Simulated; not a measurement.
# C4H11GaO at 3 levels of theory: results, times and hardware

C4H11GaO (SMILES CC=C[O+](C)[GaH3-]) has 17 atoms, and is taken here as neutral and with spin multiplicity 1. A run at the CCSD(T)/def2-SVP level (157 basis functions) needed 12 s, on 4 threads of an Intel Xeon 6975P-C (Granite Rapids). Every run below took under a minute.

Neighbour distances include: Ga–O 2.18 Å, C–O 1.38 to 1.42 Å, C–C 1.33 to 1.49 Å, Ga–H 1.57 to 1.58 Å. Single points, run with an electronic-structure code. Hardware for each run: 4 threads of an Intel Xeon 6975P-C (Granite Rapids).

| Method | Basis | Energy (hartree) | Correlation energy (hartree) | Wall time | Notes |
| --- | --- | --- | --- | --- | --- |
| MP2 | def2-TZVPP (357 functions) | −2157.19275 | −1.16799 | 6.3 s | 14 frozen orbitals |
| CCSD(T) | def2-SVP (157 functions) | −2156.58314 | −1.06772 | 12 s | 14 frozen orbitals |

No cost ratio is given, since the runs differ in settings.

Another geometry was used too. Neighbour distances include: Ga–O 2.11 Å, C–O 1.38 to 1.42 Å, C–C 1.32 to 1.50 Å, Ga–H 1.55 Å. Single point, run with an electronic-structure code. Settings: def2-SVP (157 functions); no search from other starts. r²SCAN-D4 took 1.0 s on 4 threads of an Intel Xeon 6975P-C (Granite Rapids). Result: energy −2158.49357 hartree.

The CCSD(T)/def2-SVP run was launched with `dft run input.yaml --threads 4 --pin off --max-ram 7830MiB --events-out events.jsonl --progress --plain --runs-dir runs`.

Each time is the wall time of a single run on a host shared with other jobs, which makes it rough. The program was a development build of December 2026, and later builds may differ in speed. Unless noted, its times include a search for a lower state from other starts. The results hold for the settings shown, and need not be converged.
